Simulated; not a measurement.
# How long does PBE0 take for Cu2Se3?

Cu2Se3 has 5 atoms, and is taken here as neutral and with spin multiplicity 1. A run at the PBE0-D4/def2-TZVP level (234 basis functions) took 16 s, on 4 threads of an Arm Neoverse V2, building on an earlier run. Every run below took under a minute.

Neighbour distances: Se–Se 2.29 Å, Cu–Se 2.24 to 2.39 Å, Cu–Cu 2.44 Å. Single points, run with an electronic-structure code. Settings: def2-TZVP (234 functions); no search from other starts; started from an earlier run. Each run used 4 threads of an Arm Neoverse V2.
- BLYP-D4: 5.5 s; energy −10486.18703 hartree
- PBE-D4 (also forces): 6.5 s; energy −10484.31200 hartree, dipole 1.70 D
- r²SCAN-D4: 12 s; energy −10485.79886 hartree
- BHLYP-D4: 14 s; energy −10485.64334 hartree, HOMO–LUMO gap 1.98 eV
- PBE0-D4: 16 s; energy −10484.49402 hartree, HOMO–LUMO gap 1.06 eV

No ratio to PBE-D4 is drawn for r²SCAN-D4, BHLYP-D4 or PBE0-D4, since the runs differ in settings.

The PBE0-D4 run was launched with `dft run in.yaml --threads 4 --pin off --events-out ev --progress --plain --max-ram 4787MiB`.

Each time is the wall time of a single run on a shared host, where other jobs can slow it. The program was a development build of December 2026, and later builds may differ in speed. The results hold for the settings shown, and need not be converged.
